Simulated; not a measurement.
# What HF and r²SCAN cost for C3H5GaMg

C3H5GaMg has 10 atoms, and is taken here as neutral and with spin multiplicity 1. A run at the r²SCAN-D4/def2-SVP level (117 basis functions) took 4.5 s, on 2 threads of an Intel Xeon at 2.5 GHz (Skylake/Cascade Lake). Every run below took under ten seconds.

Neighbour distances include: Mg–Ga 2.63 Å, Ga–C 2.32 Å, Mg–C 2.23 Å, C–C 1.25 to 1.37 Å. Single points, run with an electronic-structure code. Each run used 2 threads of an Intel Xeon at 2.5 GHz (Skylake/Cascade Lake).

| Method | Basis | Energy (hartree) | HOMO–LUMO gap (eV) | Wall time | Notes |
| --- | --- | --- | --- | --- | --- |
| r²SCAN-D4 | def2-SVP (117 functions) | −2241.64215 | 2.58 | 4.5 s | no search from other starts |
| HF | STO-3G (47 functions) | −2212.94976 | – | 3.6 s |  |

No ratio is drawn from the two times, since the runs differ in settings.

The r²SCAN-D4/def2-SVP run was launched with `dft run input.yaml --threads 2 --pin off --max-ram 4350MiB --events-out events.jsonl --progress --plain --runs-dir runs`.

Each time is the wall time of a single run on a shared host, where other jobs can slow it. The program was a development build of December 2026, and later builds may differ in speed. Unless noted, its times include a search for a lower state from other starts. The results hold for the settings shown, and need not be converged.
